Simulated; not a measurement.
CH3Cl2InS at 11 levels of theory: results, times and hardware

CH3Cl2InS (SMILES C[S][In]([Cl])[Cl]) has 8 atoms, and is taken here as neutral and with spin multiplicity 1. A run at the CCSD(T)/def2-TZVPP level (249 basis functions) finished in 3.8 min, on 4 threads of an Arm Neoverse V2. Every run below took under five minutes.

Neighbour distances: In–Cl 2.30 to 2.32 Å, In–S 2.35 Å, C–S 1.82 Å, C–H 1.09 Å. Single points, computed with an electronic-structure code. Settings: core potential. Hardware for each run: 4 threads of an Arm Neoverse V2.

Method     Basis                       Energy (hartree)  Correlation energy (hartree)  HOMO–LUMO gap (eV)  Dipole (D)  Wall time  Notes
BLYP-D4    def2-TZVPP (249 functions)  −1548.77334       –                             3.23                –           2.6 s
revPBE-D4  def2-TZVPP (249 functions)  −1548.64862       –                             3.38                –           2.3 s
B97M-V     def2-TZVPP (249 functions)  −1548.49967       –                             3.82                –           12 s
r²SCAN-D4  def2-TZVPP (249 functions)  −1548.79733       –                             3.77                2.80        6.5 s      also forces
HSE06-D4   def2-TZVPP (249 functions)  −1548.32614       –                             4.59                –           4.5 s
LC-ωPBE    def2-TZVPP (249 functions)  −1548.47045       –                             10.24               –           3.1 s
PBE0-D4    def2-TZVPP (249 functions)  −1548.35270       –                             5.36                –           4.4 s
PBE-QIDH   def2-TZVPP (249 functions)  −1547.88473       –                             –                   –           7.0 s      20 frozen orbitals
MP2        def2-QZVPP (439 functions)  −1546.85229       −1.25518                      –                   –           20 s       20 frozen orbitals
RPA@PBE    def2-TZVPP (249 functions)  −1547.07179       −1.58639                      –                   –           6.5 s      20 frozen orbitals
CCSD(T)    def2-TZVPP (249 functions)  −1546.64873       −1.09142                      –                   –           3.8 min    20 frozen orbitals

At the same numerical settings on the same kind of machine, PBE-QIDH/def2-TZVPP took about 2.7 times as long as BLYP-D4/def2-TZVPP, RPA@PBE/def2-TZVPP about 2.5 times and CCSD(T)/def2-TZVPP about 89 times. No ratio to BLYP-D4/def2-TZVPP is drawn for r²SCAN-D4/def2-TZVPP or MP2/def2-QZVPP, since the runs differ in settings.

The CCSD(T)/def2-TZVPP run was launched with:
    dft run in.yaml --threads 4 --pin off --events-out ev --progress --plain --max-ram 10444MiB

Each time is the wall time of a single run on a shared host, where other jobs can slow it. The program was a development build of December 2026, and later builds may differ in speed. Unless noted, its times include a search for a lower state from other starts. Results belong to these settings; their convergence is not shown here.
